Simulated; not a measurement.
# BSiNH4F: results and run times by method

BSiNH4F (SMILES [NH2+]=[SiH]BF) has 8 atoms, and is taken here with a charge of +1 and with spin multiplicity 1. A run at the r²SCAN-D4/def2-SVP level (80 basis functions) finished in 1.3 s, on 2 threads of an Arm Neoverse V2. Every run below took under ten seconds.

Neighbour distances include: Si–N 1.68 Å, B–Si 2.00 Å, B–F 1.29 Å, Si–H 1.45 Å. Single points, computed with an electronic-structure code. Hardware for each run: 2 threads of an Arm Neoverse V2.
- r²SCAN-D4 (def2-SVP, 80 functions; no search from other starts): 1.3 s; energy −470.75897 hartree, HOMO–LUMO gap 3.75 eV
- HF (STO-3G, 28 functions): 0.10 s; energy −463.96274 hartree

No ratio is drawn from the two times, since the runs differ in settings.

The r²SCAN-D4/def2-SVP run was launched with `dft run input.yaml --threads 2 --pin off --max-ram 4350MiB --events-out events.jsonl --progress --plain --runs-dir runs`.

Each time is the wall time of a single run on a shared host, where other jobs can slow it. The program was a development build of December 2026, and later builds may differ in speed. Unless noted, its times include a search for a lower state from other starts. Results belong to these settings; their convergence is not shown here.
